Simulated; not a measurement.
# What PBE0 and B2PLYP cost for NbN2H5O2

NbN2H5O2 has 10 atoms, and is taken here with a charge of +1 and with spin multiplicity 2. A run at the B2PLYP/def2-mTZVP level (134 basis functions) finished in 16 s, on 4 threads of an Arm Neoverse V2. Every run below took under a minute.

Neighbour distances: Nb–O 1.70 to 1.91 Å, Nb–N 1.98 Å, O–H 0.96 Å, N–H 1.02 Å. Single point, computed with an electronic-structure code. Settings: def2-TZVPD (239 functions); unrestricted; core potential. PBE0 took 18 s on 2 threads of an Arm Neoverse V1. Result: energy −319.61930 hartree.

Another geometry was used too. Neighbour distances: Nb–O 1.70 to 1.91 Å, Nb–N 1.98 Å, O–H 0.96 Å, N–H 1.01 Å. Single point with forces, computed with an electronic-structure code. Settings: def2-mTZVP (134 functions); unrestricted; core potential. B2PLYP (4 frozen orbitals) took 16 s on 4 threads of an Arm Neoverse V2. Result: energy −319.52502 hartree.

The B2PLYP/def2-mTZVP run was launched with `dft run in.yaml --threads 4 --pin off --events-out ev --progress --plain --max-ram 10444MiB`.

Times are wall-clock times, each measured once on a host shared with other jobs, which makes it rough. The times of the program are those of a development build of December 2026. Unless noted, its times include a search for a lower state from other starts. Results belong to these settings; their convergence is not shown here.
